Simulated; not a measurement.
What HF and r²SCAN cost for GeN2H5Cl

GeN2H5Cl (SMILES N[NH2+][GeH-][Cl]) has 9 atoms, and is taken here as neutral and with spin multiplicity 1. A run at the r²SCAN-D4/def2-SVP level (103 basis functions) needed 2.0 s, on 2 threads of an Arm Neoverse V1.

Neighbour distances include: Ge–Cl 2.19 Å, Ge–N 2.34 Å, N–N 1.42 Å, Ge–H 1.70 Å. Single points, computed with an electronic-structure code. Hardware for each run: 2 threads of an Arm Neoverse V1.

Method     Basis                     Energy (hartree)  Wall time  Notes
r²SCAN-D4  def2-SVP (103 functions)  −2649.12581       2.0 s      no search from other starts
HF         STO-3G (42 functions)     −2616.69641       0.22 s

No ratio is drawn from the two times, since the runs differ in settings.

The r²SCAN-D4/def2-SVP run was launched with:
    dft run input.yaml --threads 2 --pin off --max-ram 4350MiB --events-out events.jsonl --progress --plain --runs-dir runs

Each time is the wall time of a single run on a shared host, where other jobs can slow it. The times of the program are those of a development build of December 2026. Unless noted, its times include a search for a lower state from other starts. Results belong to these settings; their convergence is not shown here.
